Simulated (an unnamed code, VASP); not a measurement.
# How long does r²SCAN take for Hf2PbN4?

The system is a crystal of composition Hf2PbN4. A relaxation of cell and atoms at the r²SCAN+rVV10 level (7 atoms, 8×8×4 k mesh) needed 1.9 min in the unnamed code, on 4 threads of an Arm Neoverse V2.

Starting cell: 7 atoms, space group C2/m, edges of 5.833, 5.833 and 5.615 Å, angles of 107.1°, 107.1° and 32.4°, 13.93 Å³ per atom. Relaxation of cell and atoms, run with the unnamed code. Settings: plane waves to 500 eV with PAW; an 8×8×4 k mesh; no spin polarisation. r²SCAN+rVV10 took 1.9 min on 4 threads of an Arm Neoverse V2. Result: relaxed volume 13.91 Å³/atom, gap 0.81 eV.

The cell is the same as at the start above. Single point with forces and stress, computed with VASP 6.6.1. Settings: plane waves to 600 eV with PAW (Hf_pv, N, Pb_d); a 6×6×4 k mesh; no spin polarisation; PBEsol. Result: gap 0.28 eV, pressure −1.2 GPa, largest force 0.102 eV/Å.

The r²SCAN+rVV10 run was launched with `dft run input.yaml --threads 4 --pin off --max-ram 4608MiB --backend cpu --events-out ev --progress --plain --runs-dir out`.

Times are wall-clock times, each measured once on a shared host, where other jobs can slow it. The unnamed code was a development build of December 2026, and later builds may differ in speed. Gaps are read on the k mesh, which can miss the band edges. Results belong to these settings; their convergence is not shown here.
